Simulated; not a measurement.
# The cost of calculations on B2SiH5F

B2SiH5F has 9 atoms, and is taken here as neutral and with spin multiplicity 1. A run at the CCSD(T)/def2-TZVPP level (205 basis functions) needed 66 s, on 2 threads of an Arm Neoverse V1. Every run below took under five minutes.

Neighbour distances: Si–F 1.60 Å, B–Si 1.88 to 2.00 Å, Si–H 1.70 Å, B–H 1.19 to 1.38 Å. Single points, computed with an electronic-structure code. Settings: def2-TZVPP (205 functions). Each one ran with 2 threads of an Arm Neoverse V1.

| Method | Energy (hartree) | Correlation energy (hartree) | HOMO–LUMO gap (eV) | Wall time | Notes |
| --- | --- | --- | --- | --- | --- |
| PBE-D4 | −441.75505 | – | – | 2.2 s |  |
| r²SCAN-D4 | −441.98509 | – | – | 4.2 s |  |
| B3LYP-D4 | −442.13547 | – | – | 2.8 s |  |
| PBE0-D4 | −441.79801 | – | 4.26 | 2.9 s |  |
| ωB97M-V | −442.00257 | – | – | 9.0 s |  |
| CCSD(T) | −441.34716 | −0.65154 | – | 66 s | 8 frozen orbitals |

With matching settings and hardware, r²SCAN-D4 took about 1.9 times as long as PBE-D4, ωB97M-V about 4.1 times and CCSD(T) about 30 times.

The CCSD(T) run was launched with `dft run in.yaml --threads 2 --pin off --events-out ev --progress --plain --max-ram 4352MiB`.

Each time is the wall time of a single run on a shared host, where other jobs can slow it. The program was a development build of December 2026, and later builds may differ in speed. Unless noted, its times include a search for a lower state from other starts. The results hold for the settings shown, and need not be converged.
